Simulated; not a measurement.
# Be32NSe31: results and run times by method

The system is a supercell of composition Be32NSe31 with a charge of +1 per cell. A run at the HSE06 level (64 atoms, 1×1×1 shifted k mesh) took 36 s, on one NVIDIA GB200 GPU and 8 threads of an Arm Neoverse V2.

Cell: 64 atoms, edges of 10.258 Å, angles of 90°, 16.86 Å³ per atom. Single point with forces, populations and analysis of states, run with an electronic-structure code. Settings: plane waves to 420 eV with PAW; a 1×1×1 shifted k mesh; spin-polarised; symmetry off. HSE06 took 36 s on one NVIDIA GB200 GPU and 8 threads of an Arm Neoverse V2. Result: gap 0.31 eV, largest force 0.098 eV/Å, net moment 2.00 μB.

At one k point in this cell, the results of HSE06 may be off.

Starting cell: 64 atoms, edges of 10.258 Å, angles of 90°, 16.86 Å³ per atom. Its atoms' positions may differ from those above. Relaxation of the atoms, computed with an electronic-structure code. Further output: populations. Settings: plane waves to 420 eV with PAW; a 1×1×1 shifted k mesh; spin-polarised; symmetry off. PBEsol took 5.4 s on one NVIDIA GB200 GPU and 8 threads of an Arm Neoverse V2. Result: gap 0.06 eV, net moment 1.79 μB.

The HSE06 run was launched with `dft run in.yaml --threads 8 --pin off --max-ram 118750MiB --runs-dir r --events-out ev --progress --plain --backend cuda --devices 0, --max-vram 170GiB`.

Times are wall-clock times, each measured once on a shared host, where other jobs can slow it. Other jobs may have used the GPU too. The program was a development build of December 2026, and later builds may differ in speed. With spin, its times can include a search for a lower state. Gaps lie between the cell's highest filled and lowest empty level on the k mesh. The results hold for the settings shown, and need not be converged.
